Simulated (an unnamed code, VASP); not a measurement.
# How long does r²SCAN take for GeSiS4?

The system is a crystal of composition GeSiS4. A relaxation of cell and atoms at the r²SCAN+rVV10 level (6 atoms, 6×6×6 k mesh) needed 16 min in VASP, with 1 MPI rank on a virtual AMD Turin.

Starting cell: 6 atoms, space group F-43m, edges of 5.270 Å, angles of 60°, 17.25 Å³ per atom. Relaxation of cell and atoms, computed with VASP 6.6.1. Settings: plane waves to 550 eV with PAW (Ge_d, S, Si); a 6×6×6 k mesh; no spin polarisation. r²SCAN+rVV10 took 16 min with 1 MPI rank on a virtual AMD Turin. Result: relaxed volume 17.39 Å³/atom, no gap.

The time of r²SCAN+rVV10 includes a first relaxation with PBE, which took 2.8 min. A busy host probably lengthened the run of r²SCAN+rVV10.

Starting cell: 6 atoms, space group P1, edges of 5.238, 5.314 and 5.310 Å, angles of 59.3°, 59.2° and 60°, 17.22 Å³ per atom. Relaxation of cell and atoms, run with the unnamed code. Settings: plane waves to 420 eV with PAW; a 4×4×4 k mesh; no spin polarisation; PBEsol. Result: relaxed volume 19.05 Å³/atom, no gap.

Each step of the r²SCAN+rVV10 run was launched with `mpirun -np 1 vasp_std > vasp.out`.

Times are wall-clock times, each measured once on a shared host, where other jobs can slow it. The unnamed code was a development build of December 2026. Results belong to these settings; their convergence is not shown here.
